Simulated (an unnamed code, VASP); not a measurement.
# The cost of calculations on Ga25N25

The system is a slab of composition Ga25N25. A run at the HSE06 level (50 atoms, 1×1×1 k mesh) finished in 15 min in the unnamed code, on 7 threads of an Arm Neoverse V2.

Cell: 50 atoms, edges of 15.913, 15.913 and 15.000 Å, angles of 90°, 90° and 120°. Single points with forces, populations and analysis of states, run with the unnamed code. Settings: a 1×1×1 k mesh; no spin polarisation. Each one ran with 7 threads of an Arm Neoverse V2.
- r²SCAN (plane waves to 500 eV with PAW): 53 s; gap 2.89 eV
- HSE06 (plane waves to 420 eV with PAW): 15 min; gap 3.71 eV

No ratio is drawn from the two times, since the runs differ in settings.

The cell is the same as above. Single point with forces and stress, computed with VASP 6.6.1. Settings: plane waves to 520 eV with PAW (Ga_d, N); a 1×1×1 k mesh; no spin polarisation. PBEsol result: gap 2.48 eV.

Times are wall-clock times, each measured once on a shared host, where other jobs can slow it. The unnamed code was a development build of December 2026, and later builds may differ in speed. Gaps lie between the cell's highest filled and lowest empty level on the k mesh. The results hold for the settings shown, and need not be converged.
